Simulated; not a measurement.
# The cost of calculations on CdIn26P26

The system is a supercell of composition CdIn26P26 with a charge of +2 per cell. A run at the HSE06 level (53 atoms, 1×1×1 shifted k mesh) took 27 s, on one NVIDIA H100 GPU and 2 threads of an AMD EPYC 7R13 (Zen 3), building on an earlier run. Every run below took under a minute.

Cell: 53 atoms, edges of 12.533 Å, angles of 60°, 26.27 Å³ per atom. Single points with forces, run with an electronic-structure code. Settings: no spin polarisation. Hardware for each run: one NVIDIA H100 GPU and 2 threads of an AMD EPYC 7R13 (Zen 3).

| Method | Basis | k mesh | Gap (eV) | Largest force (eV/Å) | Wall time | Notes |
| --- | --- | --- | --- | --- | --- | --- |
| PBE | PAW (an earlier set), 420 eV | 2×2×2 shifted | 0.81 | 0.027 | 14 s | started from an earlier run; also populations and analysis of states |
| r²SCAN | PAW (an earlier set), 500 eV | 2×2×2 shifted | 0.95 | 0.068 | 12 s |  |
| HSE06 | PAW (an earlier set), 420 eV | 1×1×1 shifted | – | 0.172 | 27 s | started from an earlier run; also populations and analysis of states |

No ratio to PBE is drawn for r²SCAN or HSE06, since the runs differ in settings. At one k point in this cell, the results of HSE06 may be off.

Each time is the wall time of a single run on a shared host, where other jobs can slow it. Other jobs may have used the GPU too. The times of the program are those of a development build of December 2026. Gaps lie between the cell's highest filled and lowest empty level on the k mesh. The results hold for the settings shown, and need not be converged.
